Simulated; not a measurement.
# What PBE and r²SCAN cost for LiTi35O72

The system is a supercell of composition LiTi35O72 with a charge of −1 per cell. A run at the r²SCAN level (108 atoms, 1×1×1 k mesh) took 11 s, on one NVIDIA H100 GPU and 4 threads of an AMD EPYC 7R13 (Zen 3). Every run below took under a minute.

Cell: 108 atoms, edges of 11.396, 11.396 and 11.091 Å, angles of 110°, 110° and 90°, 11.67 Å³ per atom. Single points with forces, run with an electronic-structure code. Settings: a 1×1×1 k mesh; no spin polarisation. Hardware for each run: one NVIDIA H100 GPU and 4 threads of an AMD EPYC 7R13 (Zen 3).

| Method | Basis | Gap (eV) | Largest force (eV/Å) | Wall time | Notes |
| --- | --- | --- | --- | --- | --- |
| PBE | PAW (an earlier set), 420 eV | 0.02 | 0.016 | 4.5 s | started from an earlier run |
| r²SCAN | PAW (an earlier set), 500 eV | 0.02 | 0.221 | 11 s |  |

No cost ratio is given, since the runs differ in settings.

Each time is the wall time of a single run on a host shared with other jobs, which makes it rough. Other jobs may have used the GPU too. The program was a development build of December 2026, and later builds may differ in speed. Gaps lie between the cell's highest filled and lowest empty level on the k mesh. The results hold for the settings shown, and need not be converged.
